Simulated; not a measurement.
The cost of calculations on CH4AlGa

CH4AlGa has 7 atoms, and is taken here with a charge of +1 and with spin multiplicity 2. A run at the CCSD(T)/def2-TZVPP level (177 basis functions) finished in 3.0 min, on 2 threads of an Arm Neoverse V1.

Neighbour distances include: Ga–Al 2.39 Å, Ga–C 2.09 Å, Al–C 1.91 Å, Ga–H 1.57 Å. Single points, computed with an electronic-structure code. Settings: unrestricted. Hardware for each run: 2 threads of an Arm Neoverse V1.

Method     Basis                       Energy (hartree)  Correlation energy (hartree)  Wall time  Notes
PBE-D4     def2-TZVPP (177 functions)  −2206.98092       –                             5.5 s
r²SCAN-D4  def2-TZVPP (177 functions)  −2207.39977       –                             15 s
B3LYP-D4   def2-TZVPP (177 functions)  −2207.54386       –                             8.0 s
PBE0-D4    def2-TZVPP (177 functions)  −2207.04626       –                             8.5 s
ωB97M-V    def2-TZVPP (177 functions)  −2207.30861       –                             25 s
B2PLYP     def2-TZVPP (177 functions)  −2206.93653       –                             16 s       15 frozen orbitals
MP2        def2-QZVPP (336 functions)  −2205.80217       −0.69770                      70 s       15 frozen orbitals
CCSD(T)    def2-TZVPP (177 functions)  −2205.53996       −0.48491                      3.0 min    15 frozen orbitals

No ratio to PBE-D4/def2-TZVPP is drawn for the higher levels, because of different settings or searches for a lower state.

The CCSD(T)/def2-TZVPP run was launched with:
    dft run in.yaml --threads 2 --pin off --events-out ev --progress --plain --max-ram 4352MiB

Times are wall-clock times, each measured once on a host shared with other jobs, which makes it rough. The program was a development build of December 2026, and later builds may differ in speed. Unless noted, its times include a search for a lower state from other starts. The results hold for the settings shown, and need not be converged.
